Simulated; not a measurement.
# CH3AlGeSi at 4 levels of theory: results, times and hardware

CH3AlGeSi has 7 atoms, and is taken here as neutral and with spin multiplicity 1. A run at the CCSD(T)/def2-SVP level (97 basis functions) needed 17 s, on 1 thread of an Intel Xeon at 2.5 GHz (Skylake/Cascade Lake). Every run below took under a minute.

Neighbour distances include: Ge–Si 2.57 Å, Al–Ge 2.60 Å, Ge–C 1.87 Å, Al–Si 2.53 Å. Single points, run with an electronic-structure code. Hardware for each run: 1 thread of an Intel Xeon at 2.5 GHz (Skylake/Cascade Lake).

| Method | Basis | Energy (hartree) | Correlation energy (hartree) | HOMO–LUMO gap (eV) | Dipole (D) | Wall time | Notes |
| --- | --- | --- | --- | --- | --- | --- | --- |
| PBE0 | def2-TZVPD (204 functions) | −2648.27093 | – | 4.26 | 1.35 | 21 s | also forces |
| MP2 | def2-TZVPP (205 functions) | −2646.39065 | −0.59645 | – | – | 24 s | 20 frozen orbitals |
| CCSD(T) | def2-SVP (97 functions) | −2645.86112 | −0.56099 | – | – | 17 s | 20 frozen orbitals |

No ratio to PBE0/def2-TZVPD is drawn for MP2/def2-TZVPP or CCSD(T)/def2-SVP, since the runs differ in settings.

Another geometry was used too. Neighbour distances include: Ge–Si 2.75 Å, Al–Ge 2.63 Å, Ge–C 1.88 Å, Al–Si 2.46 Å. Single point, run with an electronic-structure code. Settings: def2-SVP (97 functions); no search from other starts. r²SCAN-D4 took 5.4 s on 1 thread of an Intel Xeon at 2.5 GHz (Skylake/Cascade Lake). Result: energy −2648.22392 hartree, HOMO–LUMO gap 2.68 eV.

The CCSD(T)/def2-SVP run was launched with `dft run input.yaml --threads 1 --pin off --max-ram 2610MiB --events-out events.jsonl --progress --plain --runs-dir runs`.

Times are wall-clock times, each measured once on a shared host, where other jobs can slow it. The program was a development build of December 2026, and later builds may differ in speed. Unless noted, its times include a search for a lower state from other starts. The results hold for the settings shown, and need not be converged.
